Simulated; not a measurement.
# InP: results and run times by method

The system is a periodic cell of composition InP. A run at the HSE06 level (54 atoms, 1×1×1 shifted k mesh) finished in 53 s, on one NVIDIA H100 GPU and 2 threads of an AMD EPYC 7R13 (Zen 3). Every run below took under a minute.

Cell: 54 atoms, space group F-43m, edges of 12.533 Å, angles of 60°, 25.78 Å³ per atom. Single points with forces and stress, run with an electronic-structure code. Settings: no spin polarisation. Each run used one NVIDIA H100 GPU and 2 threads of an AMD EPYC 7R13 (Zen 3).

| Method | Basis | k mesh | Gap (eV) | Pressure (GPa) | Largest force (eV/Å) | Wall time |
| --- | --- | --- | --- | --- | --- | --- |
| PBE | PAW (an earlier set), 420 eV | 2×2×2 shifted | 1.35 | 1.7 | 0.000 | 3.6 s |
| r²SCAN | PAW (an earlier set), 500 eV | 1×1×1 shifted | 1.71 | 0.5 | 0.048 | 2.6 s |
| HSE06 | PAW (an earlier set), 420 eV | 1×1×1 shifted | – | 0.3 | 0.040 | 53 s |

No ratio to PBE is drawn for r²SCAN or HSE06, since the runs differ in settings. At one k point in this cell, the results of HSE06 may be off.

Each time is the wall time of a single run on a shared host, where other jobs can slow it. Other jobs may have used the GPU too. The program was a development build of December 2026, and later builds may differ in speed. Gaps are read on the k mesh, which can miss the band edges. The results hold for the settings shown, and need not be converged.
